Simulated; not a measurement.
Timings for C2H9BFP: BLYP, CCSD(T) and more

C2H9BFP has 14 atoms, and is taken here as neutral and with spin multiplicity 1. A run at the CCSD(T)/def2-TZVPP level (292 basis functions) took 5.7 min, on 4 threads of an Arm Neoverse V1. Every run below took under ten minutes.

Neighbour distances: B–F 1.34 Å, B–C 1.56 Å, P–H 1.42 Å, C–H 1.09 to 1.10 Å. No bond of normal length joins C2H6BF and PH3, which come within 3.24 Å. Single points, run with an electronic-structure code. Each run used 4 threads of an Arm Neoverse V1.

Method      Basis                       Energy (hartree)  Correlation energy (hartree)  HOMO–LUMO gap (eV)  Dipole (D)  Wall time  Notes
BLYP-D4     def2-TZVPP (292 functions)  −547.76721        –                             5.91                –           2.7 s
revPBE-D4   def2-TZVPP (292 functions)  −547.72083        –                             5.97                –           2.8 s
B97M-V      def2-TZVPP (292 functions)  −547.72437        –                             6.66                –           12 s
r²SCAN-D4   def2-TZVPP (292 functions)  −547.69331        –                             6.55                1.15        6.5 s      also forces
HSE06-D4    def2-TZVPP (292 functions)  −547.45127        –                             7.31                –           4.4 s
PBE0-D4     def2-TZVPP (292 functions)  −547.47050        –                             8.10                –           4.6 s
r²SCAN0-D4  def2-TZVPP (292 functions)  −547.67062        –                             8.49                –           6.5 s
B2PLYP      def2-TZVPP (292 functions)  −547.54417        –                             –                   –           7.5 s      9 frozen orbitals
MP2         def2-QZVPP (568 functions)  −546.96371        −0.94401                      –                   –           45 s       9 frozen orbitals
RPA@PBE     def2-TZVPP (292 functions)  −547.44085        −1.49721                      –                   –           10 s       9 frozen orbitals
CCSD(T)     def2-TZVPP (292 functions)  −546.97388        −0.97357                      –                   –           5.7 min    9 frozen orbitals

With matching settings and hardware, B2PLYP/def2-TZVPP took about 2.8 times as long as BLYP-D4/def2-TZVPP, RPA@PBE/def2-TZVPP about 3.8 times and CCSD(T)/def2-TZVPP about 130 times. No ratio to BLYP-D4/def2-TZVPP is drawn for r²SCAN-D4/def2-TZVPP or MP2/def2-QZVPP, since the runs differ in settings.

The CCSD(T)/def2-TZVPP run was launched with:
    dft run in.yaml --threads 4 --pin off --events-out ev --progress --plain --max-ram 10444MiB

Each time is the wall time of a single run on a host shared with other jobs, which makes it rough. The times of the program are those of a development build of December 2026. Unless noted, its times include a search for a lower state from other starts. Results belong to these settings; their convergence is not shown here.
